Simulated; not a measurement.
# AlSnGeH5F: results and run times by method

AlSnGeH5F has 9 atoms, and is taken here with a charge of +1 and with spin multiplicity 1. A run at the r²SCAN-D4/def2-SVP level (115 basis functions) took 3.3 s, on 2 threads of an Arm Neoverse V2. Every run below took under ten seconds.

Neighbour distances include: Al–Sn 3.17 Å, Al–Ge 2.70 Å, Ge–F 1.78 Å, Sn–H 2.01 Å. Single points, run with an electronic-structure code. Hardware for each run: 2 threads of an Arm Neoverse V2.
- r²SCAN-D4 (def2-SVP, 115 functions; no search from other starts; core potential): 3.3 s; energy −2635.82450 hartree, HOMO–LUMO gap 1.79 eV
- HF (STO-3G, 64 functions): 0.95 s; energy −8354.59454 hartree

No cost ratio is given, since the runs differ in settings.

The r²SCAN-D4/def2-SVP run was launched with `dft run input.yaml --threads 2 --pin off --max-ram 4350MiB --events-out events.jsonl --progress --plain --runs-dir runs`.

Times are wall-clock times, each measured once on a shared host, where other jobs can slow it. The program was a development build of December 2026, and later builds may differ in speed. Unless noted, its times include a search for a lower state from other starts. Results belong to these settings; their convergence is not shown here.
